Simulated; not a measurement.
What PBE and CCSDT(Q) cost for SiSe

SiSe has 2 atoms, and is taken here with a charge of +1 and with spin multiplicity 6, which need not be its ground state. A run at the CCSDT(Q)/cc-pVTZ level (77 basis functions) finished in 95 s, on 1 thread of an Arm Neoverse N1. Every run below took under five minutes.

Neighbour distances: Si–Se 2.30 Å. Single points, run with an electronic-structure code. Hardware for each run: 1 thread of an Arm Neoverse N1.

Method    Basis                   Energy (hartree)  Correlation energy (hartree)  Wall time  Notes
PBE       cc-pVTZ (77 functions)  −2690.05562       –                             2.9 s      unrestricted
revPBE    cc-pVTZ (77 functions)  −2690.31307       –                             2.6 s      unrestricted
r²SCAN    cc-pVTZ (77 functions)  −2690.53041       –                             9.0 s      unrestricted
HF        cc-pVTZ (77 functions)  −2688.41132       –                             2.8 s      unrestricted
B3LYP     cc-pVTZ (77 functions)  −2690.60702       –                             4.1 s      unrestricted
PBE0      cc-pVTZ (77 functions)  −2690.16250       –                             4.5 s      unrestricted
ωB97M-V   cc-pVTZ (77 functions)  −2690.40476       –                             18 s       unrestricted
PBE-QIDH  cc-pVTZ (77 functions)  −2689.71491       –                             5.5 s      19 frozen orbitals; unrestricted
MP2       6-31G (42 functions)    −2688.19477       −0.22836                      0.81 s     no frozen orbitals; unrestricted
RPA@PBE   cc-pVTZ (77 functions)  −2688.68157       −0.29843                      3.8 s      19 frozen orbitals; unrestricted
CCSD(T)   cc-pVTZ (77 functions)  −2688.58003       −0.16871                      7.5 s      19 frozen orbitals; unrestricted
CCSDT     STO-3G (27 functions)   −2658.82176       −0.01241                      0.81 s     19 frozen orbitals; restricted open-shell
CCSDT(Q)  cc-pVTZ (77 functions)  −2688.58173       −0.17041                      95 s       19 frozen orbitals; unrestricted
CCSDTQ    STO-3G (27 functions)   −2658.82178       −0.01136                      1.3 s      19 frozen orbitals; unrestricted

No ratio to PBE/cc-pVTZ is drawn for the higher levels, because of different settings or searches for a lower state. CCSDT(Q)/cc-pVTZ lies 1.70 millihartree below CCSD(T)/cc-pVTZ.

The CCSDT(Q)/cc-pVTZ run was launched with:
    dft run in.yaml --threads 1 --pin off --events-out ev --progress --plain --max-ram 2393MiB

Times are wall-clock times, each measured once on a shared host, where other jobs can slow it. The times of the program are those of a development build of December 2026. Unless noted, its times include a search for a lower state from other starts. The results hold for the settings shown, and need not be converged.
